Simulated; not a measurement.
# CH6AlNSi: results and run times by method

CH6AlNSi has 10 atoms, and is taken here with a charge of +1 and with spin multiplicity 2. A run at the MP2/aug-cc-pVDZ level (154 basis functions) took 7.5 s, on 2 threads of an Arm Neoverse V2. Every run below took under a minute.

Neighbour distances include: Al–Si 2.30 Å, Si–N 1.76 Å, Si–C 1.87 Å, Al–N 1.78 Å. Single points, run with an electronic-structure code. Each one ran with 2 threads of an Arm Neoverse V2.
- r²SCANh (def2-TZVP, 172 functions; unrestricted; also forces): 40 s; energy −628.04129 hartree
- PBE-QIDH (cc-pVDZ, 94 functions; 12 frozen orbitals; unrestricted; also forces): 10 s; energy −627.51245 hartree
- MP2 (aug-cc-pVDZ, 154 functions; no frozen orbitals; restricted open-shell; no search from other starts): 7.5 s; energy −626.89351 hartree, correlation energy −0.49561 hartree

No ratio to r²SCANh/def2-TZVP is drawn for PBE-QIDH/cc-pVDZ or MP2/aug-cc-pVDZ, since the runs differ in settings.

The MP2/aug-cc-pVDZ run was launched with `dft run in.yaml --threads 2 --pin off --events-out ev --progress --plain --max-ram 4352MiB`.

Times are wall-clock times, each measured once on a shared host, where other jobs can slow it. The program was a development build of December 2026, and later builds may differ in speed. Unless noted, its times include a search for a lower state from other starts. Results belong to these settings; their convergence is not shown here.
